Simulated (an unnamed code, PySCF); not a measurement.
# The cost of calculations on CH3BS2

CH3BS2 (SMILES S=CBS) has 7 atoms, and is taken here as neutral and with spin multiplicity 1. A run at the CCSD(T)/def2-QZVPP level (344 basis functions) finished in 42 s in the unnamed code, on one NVIDIA H100 GPU and 2 threads of an AMD EPYC 7R13 (Zen 3).

Neighbour distances include: C–S 1.62 Å, B–S 1.78 Å, B–C 1.56 Å, S–H 1.34 Å. Single points, run with the unnamed code.

| Method | Basis | Energy (hartree) | Correlation energy (hartree) | HOMO–LUMO gap (eV) | Dipole (D) | Wall time | Hardware | Notes |
| --- | --- | --- | --- | --- | --- | --- | --- | --- |
| PBE-D4 | def2-TZVPP (188 functions) | −860.75490 | – | 1.09 | 2.12 | 2.2 s | 2 threads, AMD EPYC 7R13 (Zen 3) | also forces |
| r²SCAN-D4 | def2-TZVPP (188 functions) | −861.08900 | – | 1.36 | 2.15 | 4.2 s | 2 threads, AMD EPYC 7R13 (Zen 3) | also forces |
| B3LYP-D4 | def2-TZVPP (188 functions) | −861.23742 | – | 2.80 | 2.00 | 3.1 s | 2 threads, AMD EPYC 7R13 (Zen 3) | also forces |
| PBE0-D4 | def2-TZVPP (188 functions) | −860.82537 | – | 3.19 | – | 2.4 s | 2 threads, AMD EPYC 7R13 (Zen 3) |  |
| ωB97M-V | def2-TZVPP (188 functions) | −861.10952 | – | 7.53 | 1.86 | 8.5 s | 2 threads, AMD EPYC 7R13 (Zen 3) | also forces |
| B2PLYP | def2-TZVPP (188 functions) | −860.87107 | – | – | – | 6.0 s | 2 threads, AMD EPYC 7R13 (Zen 3) | 12 frozen orbitals |
| CCSD(T) | def2-TZVPP (188 functions) | −860.08420 | −0.68147 | – | – | 26 s | 1 × NVIDIA H100 + 2 threads, AMD EPYC 7R13 (Zen 3) | 12 frozen orbitals |
| CCSD(T) | def2-QZVPP (344 functions) | −860.15181 | −0.72412 | – | – | 42 s | 1 × NVIDIA H100 + 2 threads, AMD EPYC 7R13 (Zen 3) | 12 frozen orbitals |

With matching settings and hardware, r²SCAN-D4/def2-TZVPP took about 1.9 times as long as PBE-D4/def2-TZVPP, and ωB97M-V/def2-TZVPP about 3.9 times. No ratio to PBE-D4/def2-TZVPP is drawn for some of the others, since the runs differ in hardware or settings.

Another geometry was used too. Neighbour distances include: C–S 1.62 Å, B–S 1.77 Å, B–C 1.55 Å, S–H 1.34 Å. Single point, computed with the unnamed code. Settings: cc-pVQZ (318 functions). RPA@PBE0 (12 frozen orbitals) took 15 s on 2 threads of an Intel Xeon Platinum 8375C (Ice Lake). Result: energy −860.40837 hartree, correlation energy −1.00903 hartree.

Another geometry was used too. Neighbour distances include: C–S 1.59 Å, B–S 1.75 Å, B–C 1.56 Å, S–H 1.33 Å. Single point, computed with PySCF 2.14.0. Settings: 6-311G** (106 functions); density fitting; MP2 (12 frozen orbitals). Result: energy −859.86580 hartree, correlation energy −0.48898 hartree.

The CCSD(T)/def2-QZVPP run was launched with `dft run in.yaml --threads 2 --pin off --events-out ev --progress --plain --max-ram 32768MiB --backend cuda --devices 0, --max-vram 18GiB`.

Times are wall-clock times, each measured once on a host shared with other jobs, which makes it rough. Other jobs may have used the GPU too. The times of the unnamed code are those of a development build of December 2026. Unless noted, its times include a search for a lower state from other starts. The results hold for the settings shown, and need not be converged.
